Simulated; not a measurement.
# The cost of calculations on InSiNH3OF

InSiNH3OF has 8 atoms, and is taken here as neutral and with spin multiplicity 1. A run at the r²SCAN-D4/def2-SVP level (101 basis functions) finished in 2.0 s, on 2 threads of an Intel Xeon Platinum 8259CL (Cascade Lake).

Neighbour distances include: In–N 2.30 Å, Si–F 1.68 Å, Si–O 1.51 Å, Si–N 1.67 Å. No bond of normal length joins InSiNHOF, H and H, which come within 0.80 Å. Single points, run with an electronic-structure code. Hardware for each run: 2 threads of an Intel Xeon Platinum 8259CL (Cascade Lake).

| Method | Basis | Energy (hartree) | HOMO–LUMO gap (eV) | Wall time | Notes |
| --- | --- | --- | --- | --- | --- |
| r²SCAN-D4 | def2-SVP (101 functions) | −711.00628 | 4.03 | 2.0 s | no search from other starts; core potential |
| HF | STO-3G (54 functions) | −6195.73962 | – | 0.83 s |  |

No ratio is drawn from the two times, since the runs differ in settings.

The r²SCAN-D4/def2-SVP run was launched with `dft run input.yaml --threads 2 --pin off --max-ram 4350MiB --events-out events.jsonl --progress --plain --runs-dir runs`.

Times are wall-clock times, each measured once on a host shared with other jobs, which makes it rough. The program was a development build of December 2026, and later builds may differ in speed. Unless noted, its times include a search for a lower state from other starts. The results hold for the settings shown, and need not be converged.
